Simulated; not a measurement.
# CH3SSi at 6 levels of theory: results, times and hardware

CH3SSi (SMILES C=[Si]=[SH+]) has 6 atoms, and is taken here with a charge of +1 and with spin multiplicity 1. A run at the CCSD(T)/def2-TZVPP level (157 basis functions) took 11 s, on 2 threads of an Intel Xeon Platinum 8488C (Sapphire Rapids). Every run below took under a minute.

Neighbour distances: Si–S 2.03 Å, Si–C 1.72 Å, S–H 1.35 Å, C–H 1.09 Å. Single points, computed with an electronic-structure code. Settings: def2-TZVPP (157 functions). Each one ran with 2 threads of an Intel Xeon Platinum 8488C (Sapphire Rapids).

| Method | Energy (hartree) | Correlation energy (hartree) | HOMO–LUMO gap (eV) | Wall time | Notes |
| --- | --- | --- | --- | --- | --- |
| PBE-D4 | −726.91578 | – | – | 1.1 s |  |
| r²SCAN-D4 | −727.20147 | – | – | 1.9 s |  |
| B3LYP-D4 | −727.32594 | – | – | 1.4 s |  |
| PBE0-D4 | −726.96940 | – | 3.98 | 1.4 s |  |
| ωB97M-V | −727.21320 | – | – | 3.8 s |  |
| CCSD(T) | −726.27302 | −0.49825 | – | 11 s | 11 frozen orbitals |

With matching settings and hardware, r²SCAN-D4 took about 1.8 times as long as PBE-D4, ωB97M-V about 3.6 times and CCSD(T) about 10 times.

The CCSD(T) run was launched with `dft run in.yaml --threads 2 --pin off --events-out ev --progress --plain --max-ram 4352MiB`.

Each time is the wall time of a single run on a shared host, where other jobs can slow it. The program was a development build of December 2026, and later builds may differ in speed. Unless noted, its times include a search for a lower state from other starts. The results hold for the settings shown, and need not be converged.
